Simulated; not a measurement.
How long does CCSD(T) take for CH2InSi?

CH2InSi has 5 atoms, and is taken here as neutral and with spin multiplicity 2. A run at the CCSD(T)/def2-SVP level (68 basis functions) finished in 32 s, on 1 thread of an Intel Xeon at 2.5 GHz (Skylake/Cascade Lake). Every run below took under five minutes.

Neighbour distances: In–Si 2.68 Å, In–C 2.71 Å, Si–C 1.78 Å, C–H 1.11 Å. Single points, computed with an electronic-structure code. Settings: unrestricted; core potential. Each one ran with 1 thread of an Intel Xeon at 2.5 GHz (Skylake/Cascade Lake).

Method   Basis                       Energy (hartree)  Correlation energy (hartree)  Dipole (D)  Wall time  Notes
PBE0     def2-TZVPD (154 functions)  −518.72675        –                             2.53        30 s       also forces
MP2      def2-TZVPP (151 functions)  −517.65920        −0.52305                      –           3.4 min    10 frozen orbitals
CCSD(T)  def2-SVP (68 functions)     −517.31834        −0.33226                      –           32 s       10 frozen orbitals

No ratio to PBE0/def2-TZVPD is drawn for MP2/def2-TZVPP or CCSD(T)/def2-SVP, since the runs differ in settings. ⟨S²⟩ of the unrestricted determinant reaches 1.13, against 0.75 for a pure spin state.

Another geometry was used too. Neighbour distances: In–Si 2.83 Å, In–C 2.44 Å, Si–C 1.85 Å, C–H 1.09 to 1.10 Å. Single point, run with an electronic-structure code. Settings: def2-SVP (68 functions); unrestricted; no search from other starts; core potential. r²SCAN-D4 took 11 s on 1 thread of an Intel Xeon at 2.5 GHz (Skylake/Cascade Lake). Result: energy −518.75244 hartree.

A busy host probably lengthened the run of r²SCAN-D4.

The CCSD(T)/def2-SVP run was launched with:
    dft run input.yaml --threads 1 --pin off --max-ram 2610MiB --events-out events.jsonl --progress --plain --runs-dir runs

Times are wall-clock times, each measured once on a shared host, where other jobs can slow it. The program was a development build of December 2026, and later builds may differ in speed. Unless noted, its times include a search for a lower state from other starts. Results belong to these settings; their convergence is not shown here.
